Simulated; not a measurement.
# Timings for Sr2P7Br: PBE and r²SCAN

The system is a periodic cell of composition Sr2P7Br. A run at the r²SCAN level (40 atoms, 3×3×3 k mesh) finished in 5.0 min, on 1 thread of an Arm Neoverse V1.

Cell: 40 atoms, space group P2_13, edges of 9.890 Å, angles of 90°, 24.18 Å³ per atom. Single points with forces and stress, computed with an electronic-structure code. Settings: no spin polarisation.
- PBE (plane waves to 420 eV with PAW; 2×2×2 mesh): 12 s on 4 threads of an Arm Neoverse V2; gap 2.17 eV, pressure 1.2 GPa, largest force 0.350 eV/Å
- r²SCAN (plane waves to 500 eV with PAW; 3×3×3 mesh; also populations and field gradients): 5.0 min on 1 thread of an Arm Neoverse V1; gap 2.43 eV, pressure 0.3 GPa, largest force 0.127 eV/Å

No cost ratio is given, since the runs differ in hardware and settings.

The r²SCAN run was launched with `dft run input.yaml --threads 1 --pin off --max-ram 2560MiB --backend cpu --events-out ev --progress --plain --runs-dir out`.

Each time is the wall time of a single run on a host shared with other jobs, which makes it rough. The times of the program are those of a development build of December 2026. Gaps are read on the k mesh, which can miss the band edges. The results hold for the settings shown, and need not be converged.
